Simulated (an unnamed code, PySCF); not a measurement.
# YBr3: LC-ωPBE and PBE0

YBr3 has 4 atoms, and is taken here with a charge of −1 and with spin multiplicity 2. A run at the PBE0-D3(BJ)/ma-def2-SVP level (143 basis functions) finished in 93 s in PySCF, on 1 thread of an Intel Xeon Platinum 8559C (Emerald Rapids).

Neighbour distances: Y–Br 2.57 to 2.60 Å. Single point, run with PySCF 2.14.0 (with in-house routines). Settings: ma-def2-SVP (143 functions); unrestricted; density fitting; core potential. PBE0-D3(BJ) took 93 s on 1 thread of an Intel Xeon Platinum 8559C (Emerald Rapids). Result: energy −7759.28426 hartree.

Another geometry was used too. Neighbour distances: Y–Br 2.59 Å. Single point, run with the unnamed code. Settings: def2-mTZVPP (141 functions); unrestricted; core potential; LC-ωPBE. Result: energy −7760.05467 hartree.

The LC-ωPBE/def2-mTZVPP run was launched with `dft run in.yaml --threads 4 --pin off --events-out ev --progress --plain --max-ram 3916MiB`.

Each time is the wall time of a single run on a host shared with other jobs, which makes it rough. Results belong to these settings; their convergence is not shown here.
